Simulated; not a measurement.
# What r²SCAN and CCSD(T) cost for C4H3N3S

C4H3N3S (SMILES N#Cc1nscc1N) has 11 atoms, and is taken here as neutral and with spin multiplicity 1. A run at the CCSD(T)/def2-SVP level (131 basis functions) took 24 s, on 4 threads of an Arm Neoverse V1.

Neighbour distances include: N–S 1.65 Å, C–S 1.73 Å, C–N 1.16 to 1.38 Å, C–C 1.38 to 1.45 Å. Single points, computed with an electronic-structure code. Each one ran with 4 threads of an Arm Neoverse V1.

| Method | Basis | Energy (hartree) | Correlation energy (hartree) | Wall time | Notes |
| --- | --- | --- | --- | --- | --- |
| MP2 | def2-TZVPP (301 functions) | −715.57611 | −1.38986 | 9.0 s | 12 frozen orbitals |
| CCSD(T) | def2-SVP (131 functions) | −714.88314 | −1.20759 | 24 s | 12 frozen orbitals |

No cost ratio is given, since the runs differ in settings.

Another geometry was used too. Neighbour distances include: N–S 1.61 Å, C–S 1.72 Å, C–N 1.15 to 1.37 Å, C–C 1.37 to 1.43 Å. Single point, run with an electronic-structure code. Settings: def2-SVP (131 functions); no search from other starts. r²SCAN-D4 took 2.1 s on 4 threads of an Arm Neoverse V1. Result: energy −716.07811 hartree.

The CCSD(T)/def2-SVP run was launched with `dft run input.yaml --threads 4 --pin off --max-ram 7830MiB --events-out events.jsonl --progress --plain --runs-dir runs`.

Each time is the wall time of a single run on a shared host, where other jobs can slow it. The times of the program are those of a development build of December 2026. Unless noted, its times include a search for a lower state from other starts. The results hold for the settings shown, and need not be converged.
